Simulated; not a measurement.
Ta2O5 at 7 levels of theory: results, times and hardware

Ta2O5 has 7 atoms, and is taken here as neutral and with spin multiplicity 5, which need not be its ground state. A run at the CCSD(T)/def2-SVP level (134 basis functions) took 5.1 min, on 4 threads of an Arm Neoverse V2, building on an earlier run. Every run below took under ten minutes.

Neighbour distances: Ta–Ta 3.89 Å, Ta–O 1.74 to 1.95 Å. Single points, run with an electronic-structure code. Settings: unrestricted; no search from other starts; core potential; started from an earlier run. Each one ran with 4 threads of an Arm Neoverse V2.

Method      Basis                      Energy (hartree)  Correlation energy (hartree)  Wall time  Notes
BLYP-D4     def2-TZVP (235 functions)  −490.43834        –                             5.5 s
PBE-D4      def2-TZVP (235 functions)  −490.16400        –                             5.5 s
r²SCAN-D4   def2-TZVP (235 functions)  −490.35284        –                             15 s
PBE0-D4     def2-TZVP (235 functions)  −490.02351        –                             22 s
r²SCANh-D4  def2-TZVP (235 functions)  −490.27282        –                             41 s
MP2         def2-TZVP (235 functions)  −489.18188        −1.74644                      9.5 s      5 frozen orbitals
CCSD(T)     def2-SVP (134 functions)   −488.35052        −1.42854                      5.1 min    5 frozen orbitals

No ratio to PBE-D4/def2-TZVP is drawn for the higher levels, because of different settings or a start from an earlier run.

The CCSD(T)/def2-SVP run was launched with:
    dft run in.yaml --threads 4 --pin off --events-out ev --progress --plain --max-ram 4787MiB

Each time is the wall time of a single run on a host shared with other jobs, which makes it rough. The program was a development build of December 2026, and later builds may differ in speed. Results belong to these settings; their convergence is not shown here.
